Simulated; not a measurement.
How long does CCSD(T) take for Sn2S4?

Sn2S4 has 6 atoms, and is taken here with a charge of +1 and with spin multiplicity 2. A run at the CCSD(T)/def2-SVP level (124 basis functions) finished in 55 s, on 4 threads of an Arm Neoverse V1, building on an earlier run. Every run below took under a minute.

Neighbour distances: Sn–S 2.74 Å, S–S 2.11 Å. Single points, computed with an electronic-structure code. Settings: unrestricted; no search from other starts; core potential; started from an earlier run. Each run used 4 threads of an Arm Neoverse V1.

Method     Basis                      Energy (hartree)  Correlation energy (hartree)  Wall time  Notes
PBE-D4     def2-TZVP (248 functions)  −2020.68872       –                             8.0 s      also forces
r²SCAN-D4  def2-TZVP (248 functions)  −2021.38853       –                             19 s
B3LYP-D4   def2-TZVP (248 functions)  −2021.55363       –                             20 s
HSE06-D4   def2-TZVP (248 functions)  −2020.76938       –                             20 s
PBE0-D4    def2-TZVP (248 functions)  −2020.79959       –                             25 s
B2PLYP     def2-TZVP (248 functions)  −2020.40284       –                             22 s       28 frozen orbitals
MP2        def2-TZVP (248 functions)  −2018.05108       −1.30949                      17 s       28 frozen orbitals
CCSD(T)    def2-SVP (124 functions)   −2016.94879       −0.78196                      55 s       28 frozen orbitals

No ratio to PBE-D4/def2-TZVP is drawn for the higher levels, since the runs differ in settings.

The CCSD(T)/def2-SVP run was launched with:
    dft run in.yaml --threads 4 --pin off --events-out ev --progress --plain --max-ram 4787MiB

Times are wall-clock times, each measured once on a shared host, where other jobs can slow it. The times of the program are those of a development build of December 2026. Results belong to these settings; their convergence is not shown here.
